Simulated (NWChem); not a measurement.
# The cost of calculations on CH7PSi

CH7PSi (SMILES [SiH3]CP) has 10 atoms, and is taken here as neutral and with spin multiplicity 1. A run at the B3LYP/6-31G* level (64 basis functions) needed 32 s in NWChem, on 1 thread of an Intel Xeon Platinum 8488C (Sapphire Rapids). Every run below took under a minute.

Neighbour distances include: C–P 1.85 Å, Si–C 1.91 Å, P–H 1.40 Å, Si–H 1.46 Å. Single points with forces, computed with NWChem 7.3.0. Each one ran with 1 thread of an Intel Xeon Platinum 8488C (Sapphire Rapids).
- HF (3-21G, 49 functions): 2.7 s; energy −668.08032 hartree
- B3LYP (6-31G*, 64 functions): 32 s; energy −673.14337 hartree, HOMO–LUMO gap 7.04 eV, dipole 0.85 D

No ratio is drawn from the two times, since the runs differ in settings.

The B3LYP/6-31G* run was launched with `nwchem ch7psi.nw > ch7psi.out`.

Each time is the wall time of a single run on a shared host, where other jobs can slow it. The results hold for the settings shown, and need not be converged.
